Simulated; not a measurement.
# What HF and r²SCAN cost for CH4BrSiZn

CH4BrSiZn has 8 atoms, and is taken here with a charge of +1 and with spin multiplicity 1. A run at the r²SCAN-D4/def2-SVP level (115 basis functions) needed 3.3 s, on 2 threads of an Arm Neoverse V2. Every run below took under ten seconds.

Neighbour distances include: Si–C 1.73 Å, Br–H 1.39 Å, Zn–H 1.90 Å, Si–H 1.45 Å. No bond of normal length joins CH3SiZn and HBr, which come within 3.31 Å. Single points, run with an electronic-structure code. Each one ran with 2 threads of an Arm Neoverse V2.

| Method | Basis | Energy (hartree) | HOMO–LUMO gap (eV) | Wall time | Notes |
| --- | --- | --- | --- | --- | --- |
| r²SCAN-D4 | def2-SVP (115 functions) | −4682.36598 | 1.01 | 3.3 s | no search from other starts |
| HF | STO-3G (54 functions) | −4626.81122 | – | 2.7 s |  |

No ratio is drawn from the two times, since the runs differ in settings.

The r²SCAN-D4/def2-SVP run was launched with `dft run input.yaml --threads 2 --pin off --max-ram 4350MiB --events-out events.jsonl --progress --plain --runs-dir runs`.

Times are wall-clock times, each measured once on a shared host, where other jobs can slow it. The times of the program are those of a development build of December 2026. Unless noted, its times include a search for a lower state from other starts. Results belong to these settings; their convergence is not shown here.
